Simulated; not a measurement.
# SiH2BrF3: results and run times by method

SiH2BrF3 has 7 atoms, and is taken here as neutral and with spin multiplicity 1. A run at the CCSD(T)/def2-TZVPP level (211 basis functions) needed 84 s, on 8 threads of an Arm Neoverse V1. Every run below took under five minutes.

Neighbour distances: Si–Br 2.21 Å, Si–F 1.57 to 1.58 Å, Si–H 1.46 Å, F–H 0.93 Å. No bond of normal length joins SiHBrF2 and HF, which come within 2.55 Å. The geometry need not be a minimum. Single points, run with an electronic-structure code. Hardware for each run: 8 threads of an Arm Neoverse V1.

| Method | Basis | Energy (hartree) | Correlation energy (hartree) | HOMO–LUMO gap (eV) | Wall time | Notes |
| --- | --- | --- | --- | --- | --- | --- |
| LDA | def2-TZVPP (211 functions) | −3158.08410 | – | – | 0.60 s |  |
| PBE-D4 | def2-TZVPP (211 functions) | −3163.89578 | – | – | 0.95 s |  |
| B97M-V | def2-TZVPP (211 functions) | −3164.06782 | – | – | 4.4 s |  |
| r²SCAN-D4 | def2-TZVPP (211 functions) | −3164.55504 | – | – | 2.1 s |  |
| HF | STO-3G (44 functions) | −3125.58852 | – | – | 0.10 s |  |
| B3LYP-D4 | def2-TZVPP (211 functions) | −3164.77374 | – | – | 1.4 s |  |
| PBE0-D4 | def2-TZVPP (211 functions) | −3164.01306 | – | 9.60 | 1.6 s |  |
| ωB97M-V | def2-TZVPP (211 functions) | −3164.48076 | – | – | 3.9 s |  |
| B2PLYP | def2-TZVPP (211 functions) | −3164.06034 | – | – | 2.5 s | 17 frozen orbitals |
| MP2 | def2-QZVPP (390 functions) | −3162.81015 | −1.56538 | – | 8.5 s | 17 frozen orbitals |
| RPA@PBE | def2-TZVPP (211 functions) | −3162.84961 | −1.74674 | – | 2.4 s | 17 frozen orbitals |
| CCSD(T) | def2-TZVPP (211 functions) | −3162.38082 | −1.20939 | – | 84 s | 17 frozen orbitals |

At the same numerical settings on the same kind of machine, B2PLYP/def2-TZVPP took about 0.56 times as long as B97M-V/def2-TZVPP, RPA@PBE/def2-TZVPP about 0.54 times and CCSD(T)/def2-TZVPP about 19 times. A ratio under one can come from fewer iterations or a quieter host. No ratio to B97M-V/def2-TZVPP is drawn for MP2/def2-QZVPP, since the runs differ in settings.

The CCSD(T)/def2-TZVPP run was launched with `dft run in.yaml --threads 8 --pin off --events-out ev --progress --plain --max-ram 19148MiB`.

Times are wall-clock times, each measured once on a host shared with other jobs, which makes it rough. The times of the program are those of a development build of December 2026. Unless noted, its times include a search for a lower state from other starts. Results belong to these settings; their convergence is not shown here.
